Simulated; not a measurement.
# What BLYP and RPA@PBE cost for CH4BNO3

CH4BNO3 (SMILES N=C=O.OBO) has 10 atoms, and is taken here as neutral and with spin multiplicity 1. A run at the RPA@PBE/aug-cc-pVDZ level (174 basis functions) took 16 s, on 1 thread of an Intel Xeon at 2.7 GHz. Every run below took under a minute.

Neighbour distances include: C–O 1.16 Å, B–O 1.34 to 1.35 Å, C–N 1.19 Å, O–H 0.95 to 0.96 Å. No bond of normal length joins BH3O2 and CHNO, which come within 2.03 Å. Single points, computed with an electronic-structure code. Settings: aug-cc-pVDZ (174 functions). Hardware for each run: 1 thread of an Intel Xeon at 2.7 GHz.

| Method | Energy (hartree) | Correlation energy (hartree) | Wall time | Notes |
| --- | --- | --- | --- | --- |
| BLYP | −345.86859 | – | 8.1 s |  |
| PBEsol | −344.30628 | – | 4.8 s |  |
| HF | −344.07978 | – | 3.3 s |  |
| B3LYP-D3(BJ)-ATM | −345.95349 | – | 8.4 s |  |
| r²SCAN50 | −345.65995 | – | 13 s |  |
| B2PLYP | −345.64525 | – | 19 s | 6 frozen orbitals |
| MP2 | −345.05562 | −0.97582 | 7.5 s | 6 frozen orbitals |
| RPA@PBE | −345.49202 | −1.47208 | 16 s | 6 frozen orbitals |

With matching settings and hardware, B3LYP-D3(BJ)-ATM took about as long as BLYP, B2PLYP about 2.3 times as long and MP2 about as long. No ratio to BLYP is drawn for RPA@PBE, because of searches for a lower state.

The RPA@PBE run was launched with `dft run in.yaml --threads 1 --pin off --max-ram 2610MiB --events-out events.jsonl --progress --plain --runs-dir runs`.

Times are wall-clock times, each measured once on a shared host, where other jobs can slow it. The times of the program are those of a development build of December 2026. Unless noted, its times include a search for a lower state from other starts. Results belong to these settings; their convergence is not shown here.
